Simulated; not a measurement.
# Timings for Mg2GeO4: PBE and r²SCAN

The system is a crystal of composition Mg2GeO4. A relaxation of cell and atoms at the r²SCAN level (14 atoms, 4×4×4 k mesh) finished in 49 s, on 1 thread of an Arm Neoverse V2. Every run below took under a minute.

Starting cell: 14 atoms, space group Fd-3m, edges of 5.904 Å, angles of 60°, 10.40 Å³ per atom. Relaxation of cell and atoms, run with an electronic-structure code. Settings: plane waves to 500 eV with PAW; a 4×4×4 k mesh; no spin polarisation. r²SCAN took 49 s on 1 thread of an Arm Neoverse V2. Result: relaxed volume 10.02 Å³/atom, gap 4.13 eV.

Starting cell: 14 atoms, space group Fd-3m, edges of 5.834 Å, angles of 60°, 10.03 Å³ per atom. Relaxation of cell and atoms, computed with an electronic-structure code. Settings: plane waves to 420 eV with PAW; a 4×4×4 k mesh; no spin polarisation. PBE took 27 s on 1 thread of an Arm Neoverse V2. Result: relaxed volume 10.40 Å³/atom, gap 3.07 eV.

The r²SCAN run was launched with `dft run input.yaml --threads 1 --pin off --max-ram 2560MiB --backend cpu --events-out ev --progress --plain --runs-dir out`.

Each time is the wall time of a single run on a host shared with other jobs, which makes it rough. The program was a development build of December 2026, and later builds may differ in speed. Gaps are read on the k mesh, which can miss the band edges. The results hold for the settings shown, and need not be converged.
